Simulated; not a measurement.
# The cost of calculations on Sn4S6F4

Sn4S6F4 has 14 atoms, and is taken here as neutral and with spin multiplicity 1. A run at the CCSD(T)/def2-SVP level (268 basis functions) finished in 25 s, on one NVIDIA H100 GPU and 2 threads of an AMD EPYC 7R13 (Zen 3), building on an earlier run. Every run below took under a minute.

Neighbour distances: Sn–S 2.44 Å, Sn–F 1.95 Å. Single points, run with an electronic-structure code. Settings: no search from other starts; core potential; started from an earlier run.

| Method | Basis | Energy (hartree) | Correlation energy (hartree) | HOMO–LUMO gap (eV) | Wall time | Hardware | Notes |
| --- | --- | --- | --- | --- | --- | --- | --- |
| PBE-D4 | def2-TZVP (546 functions) | −3645.16288 | – | 2.50 | 16 s | 1 × NVIDIA H100 + 2 threads, AMD EPYC 7R13 (Zen 3) | density fitting |
| r²SCAN-D4 | def2-TZVP (546 functions) | −3646.53500 | – | 2.94 | 21 s | 1 × NVIDIA H100 + 2 threads, AMD EPYC 7R13 (Zen 3) | density fitting; also forces |
| HSE06-D4 | def2-TZVP (546 functions) | −3645.29100 | – | 3.77 | 18 s | 1 × NVIDIA H100 + 2 threads, AMD EPYC 7R13 (Zen 3) | density fitting |
| PBE0-D4 | def2-SVP (268 functions) | −3643.97364 | – | 4.56 | 30 s | 2 threads, AMD EPYC 7R13 (Zen 3) |  |
| B2PLYP | def2-TZVP (546 functions) | −3644.70181 | – | – | 20 s | 1 × NVIDIA H100 + 2 threads, AMD EPYC 7R13 (Zen 3) | 50 frozen orbitals; density fitting |
| MP2 | def2-TZVP (546 functions) | −3640.34243 | −3.26690 | – | 25 s | 1 × NVIDIA H100 + 2 threads, AMD EPYC 7R13 (Zen 3) | 50 frozen orbitals |
| RPA@PBE | def2-TZVP (546 functions) | −3641.65632 | −4.83283 | – | 30 s | 1 × NVIDIA H100 + 2 threads, AMD EPYC 7R13 (Zen 3) | 50 frozen orbitals |
| CCSD(T) | def2-SVP (268 functions) | −3637.73291 | −2.05214 | – | 25 s | 1 × NVIDIA H100 + 2 threads, AMD EPYC 7R13 (Zen 3) | 50 frozen orbitals |

No ratio to PBE-D4/def2-TZVP is drawn for the higher levels, because of different hardware or settings or a start from an earlier run. A busy host probably lengthened several of these runs.

The CCSD(T)/def2-SVP run was launched with `dft run in.yaml --threads 2 --pin off --events-out ev --progress --plain --max-ram 32768MiB --backend cuda --devices 0, --max-vram 18GiB`.

Each time is the wall time of a single run on a host shared with other jobs, which makes it rough. Other jobs may have used the GPU too. The program was a development build of December 2026, and later builds may differ in speed. Results belong to these settings; their convergence is not shown here.
